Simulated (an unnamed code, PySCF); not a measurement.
# How long does CCSD(T) take for C3H8GeSi?

C3H8GeSi (SMILES C#[C][GeH]([CH3])[SiH3]) has 13 atoms, and is taken here as neutral and with spin multiplicity 1. A run at the CCSD(T)/def2-SVP level (132 basis functions) took 16 s in the unnamed code, on 4 threads of an Arm Neoverse V1.

Neighbour distances include: Ge–Si 2.38 Å, Ge–C 1.91 to 1.95 Å, C–C 1.22 Å, Ge–H 1.54 Å. Single points, computed with the unnamed code. Each run used 4 threads of an Arm Neoverse V1.
- MP2 (def2-TZVPP, 295 functions; 17 frozen orbitals): 6.6 s; energy −2483.42986 hartree, correlation energy −0.86803 hartree
- CCSD(T) (def2-SVP, 132 functions; 17 frozen orbitals): 16 s; energy −2482.87091 hartree, correlation energy −0.80878 hartree

No ratio is drawn from the two times, since the runs differ in settings.

Another geometry was used too. Neighbour distances include: Ge–Si 2.35 Å, Ge–C 1.91 to 1.98 Å, C–C 1.20 Å, Ge–H 1.52 Å. TDDFT calculation with polarisability, run with PySCF 2.14.0 (with in-house routines). Settings: def2-SVPD (186 functions); density fitting; PBE0 (6 singlets and 2 triplets). Result: lowest singlet excitation 6.15 eV, HOMO–LUMO gap 7.66 eV.

Neighbour distances include: Ge–Si 2.35 Å, Ge–C 1.91 to 1.98 Å, C–C 1.20 Å, Ge–H 1.52 Å. Single point, computed with the unnamed code. Settings: def2-SVP (132 functions); no search from other starts. r²SCAN-D4 took 1.8 s on 2 threads of an Intel Xeon Platinum 8488C (Sapphire Rapids). Result: energy −2485.01028 hartree, HOMO–LUMO gap 6.25 eV.

The CCSD(T)/def2-SVP run was launched with `dft run input.yaml --threads 4 --pin off --max-ram 7830MiB --events-out events.jsonl --progress --plain --runs-dir runs`.

Each time is the wall time of a single run on a host shared with other jobs, which makes it rough. The unnamed code was a development build of December 2026, and later builds may differ in speed. Unless noted, its times include a search for a lower state from other starts. Results belong to these settings; their convergence is not shown here.
